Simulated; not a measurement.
# The cost of calculations on C2H7InO2

C2H7InO2 (SMILES CC[O][InH][OH]) has 12 atoms, and is taken here as neutral and with spin multiplicity 1. A run at the r²SCAN-D4/def2-SVP level (117 basis functions) finished in 2.5 s, on 2 threads of an Arm Neoverse V1. Every run below took under ten seconds.

Neighbour distances include: In–O 1.95 to 1.98 Å, C–O 1.41 Å, C–C 1.53 Å, In–H 1.67 Å. Single points, computed with an electronic-structure code. Hardware for each run: 2 threads of an Arm Neoverse V1.

| Method | Basis | Energy (hartree) | HOMO–LUMO gap (eV) | Wall time | Notes |
| --- | --- | --- | --- | --- | --- |
| r²SCAN-D4 | def2-SVP (117 functions) | −420.77017 | 4.77 | 2.5 s | no search from other starts; core potential |
| HF | STO-3G (54 functions) | −5909.46956 | – | 0.52 s |  |

No ratio is drawn from the two times, since the runs differ in settings.

The r²SCAN-D4/def2-SVP run was launched with `dft run input.yaml --threads 2 --pin off --max-ram 5220MiB --events-out events.jsonl --progress --plain --runs-dir runs`.

Times are wall-clock times, each measured once on a host shared with other jobs, which makes it rough. The times of the program are those of a development build of December 2026. Unless noted, its times include a search for a lower state from other starts. Results belong to these settings; their convergence is not shown here.
